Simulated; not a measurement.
# Timings for HfAl15N16: r²SCAN and HSE06

The system is a supercell of composition HfAl15N16. A run at the HSE06 level (32 atoms, 1×1×1 shifted k mesh) needed 12 s, on one NVIDIA H100 GPU and 4 threads of an AMD EPYC 7R13 (Zen 3). Every run below took under a minute.

Cell: 32 atoms, edges of 6.228, 6.228 and 9.967 Å, angles of 90°, 90° and 120°, 10.46 Å³ per atom. Single points with forces, populations and analysis of states, computed with an electronic-structure code. Settings: a 1×1×1 shifted k mesh; spin-polarised; symmetry off.

| Method | Basis | Gap (eV) | Largest force (eV/Å) | Net moment (μB) | Wall time | Hardware |
| --- | --- | --- | --- | --- | --- | --- |
| r²SCAN | PAW, 500 eV | 0.62 | 0.318 | 1.00 | 25 s | 4 threads, AMD EPYC 7R13 (Zen 3) |
| HSE06 | PAW, 420 eV | 1.30 | 0.412 | 1.00 | 12 s | 1 × NVIDIA H100 + 4 threads, AMD EPYC 7R13 (Zen 3) |

No cost ratio is given, since the runs differ in hardware and settings. At one k point in this cell, the results of HSE06 may be off.

The HSE06 run was launched with `dft run in.yaml --threads 4 --pin off --max-ram 42750MiB --runs-dir r --events-out ev --progress --plain --backend cuda --devices 0, --max-vram 37GiB`.

Each time is the wall time of a single run on a shared host, where other jobs can slow it. Other jobs may have used the GPU too. The times of the program are those of a development build of December 2026. With spin, its times can include a search for a lower state. Gaps lie between the cell's highest filled and lowest empty level on the k mesh. The 1×1×1 mesh is coarse, and a denser one would cost more. Results belong to these settings; their convergence is not shown here.
